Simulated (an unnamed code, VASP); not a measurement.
# BaH2 at 3 levels of theory: results, times and hardware

The system is a crystal of composition BaH2. A run at the r²SCAN level (6 atoms, 4×4×6 k mesh) took 7.0 s in the unnamed code, on 2 threads of an Arm Neoverse V2.

Cell: 6 atoms, space group P4_2/mnm, edges of 5.875, 5.875 and 4.379 Å, angles of 90°, 25.19 Å³ per atom. Single points with forces, stress and bands on a path, run with the unnamed code. Settings: a 4×4×6 k mesh; no spin polarisation. Each one ran with 2 threads of an Arm Neoverse V2.
- PBE (plane waves to 420 eV with PAW): 2.7 s; gap 1.99 eV, pressure 0.0 GPa
- r²SCAN (plane waves to 500 eV with PAW): 7.0 s; gap 2.30 eV, pressure 0.0 GPa

No cost ratio is given, since the runs differ in settings.

Starting cell: 6 atoms, space group P4_2/mnm, edges of 5.769, 5.769 and 4.351 Å, angles of 90°, 24.14 Å³ per atom. Relaxation of cell and atoms, computed with VASP 6.6.1. Settings: plane waves to 550 eV with PAW (Ba_sv, H); a 4×4×6 k mesh; no spin polarisation; r²SCAN+rVV10 with 1 MPI rank on an Intel Xeon. Result: relaxed volume 25.15 Å³/atom, gap 2.13 eV.

r²SCAN+rVV10 includes a first relaxation with PBE.

The r²SCAN run was launched with `dft run input.yaml --threads 2 --pin off --max-ram 3686MiB --backend cpu --events-out ev --progress --plain --runs-dir out`.

Each time is the wall time of a single run on a shared host, where other jobs can slow it. The unnamed code was a development build of December 2026, and later builds may differ in speed. Gaps are read on the k mesh, which can miss the band edges. Results belong to these settings; their convergence is not shown here.
